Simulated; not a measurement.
# What HF and r²SCAN cost for SnSiH3OCl

SnSiH3OCl has 7 atoms, and is taken here as neutral and with spin multiplicity 1. A run at the r²SCAN-D4/def2-SVP level (91 basis functions) took 2.5 s, on 1 thread of an Intel Xeon Platinum 8259CL (Cascade Lake).

Neighbour distances: Sn–Cl 2.37 Å, Si–O 1.52 Å, Sn–H 1.91 Å, Si–H 1.45 Å. No bond of normal length joins SnHCl and SiH2O, which come within 2.59 Å. Single points, run with an electronic-structure code. Each one ran with 1 thread of an Intel Xeon Platinum 8259CL (Cascade Lake).
- r²SCAN-D4 (def2-SVP, 91 functions; no search from other starts; core potential): 2.5 s; energy −1040.73468 hartree, HOMO–LUMO gap 1.67 eV
- HF (STO-3G, 53 functions): 1.1 s; energy −6779.02411 hartree

No cost ratio is given, since the runs differ in settings.

The r²SCAN-D4/def2-SVP run was launched with `dft run input.yaml --threads 1 --pin off --max-ram 2610MiB --events-out events.jsonl --progress --plain --runs-dir runs`.

Each time is the wall time of a single run on a shared host, where other jobs can slow it. The times of the program are those of a development build of December 2026. Unless noted, its times include a search for a lower state from other starts. The results hold for the settings shown, and need not be converged.
